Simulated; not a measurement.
# Si2NH3BrF: results and run times by method

Si2NH3BrF (SMILES F[SiH2]N[Si]Br) has 8 atoms, and is taken here as neutral and with spin multiplicity 3, which need not be its ground state. A run at the PBE0/def2-TZVPD level (247 basis functions) needed 33 s, on 2 threads of an Arm Neoverse N1. Every run below took under a minute.

Neighbour distances include: Si–Br 2.29 Å, Si–F 1.63 Å, Si–N 1.74 Å, Si–H 1.48 Å. Single point, computed with an electronic-structure code. Settings: def2-TZVPD (247 functions); unrestricted. PBE0 took 33 s on 2 threads of an Arm Neoverse N1. Result: energy −3308.97680 hartree.

Another geometry was used too. Neighbour distances include: Si–Br 2.27 Å, Si–F 1.61 Å, Si–N 1.72 to 1.74 Å, Si–H 1.45 Å. Single point, run with an electronic-structure code. Settings: def2-SVP (111 functions); unrestricted; no search from other starts. r²SCAN-D4 took 8.1 s on 2 threads of an Arm Neoverse N1. Result: energy −3308.83097 hartree.

The PBE0/def2-TZVPD run was launched with `dft run input.yaml --threads 2 --pin off --max-ram 4350MiB --events-out events.jsonl --progress --plain --runs-dir runs`.

Each time is the wall time of a single run on a shared host, where other jobs can slow it. The program was a development build of December 2026, and later builds may differ in speed. Unless noted, its times include a search for a lower state from other starts. Results belong to these settings; their convergence is not shown here.
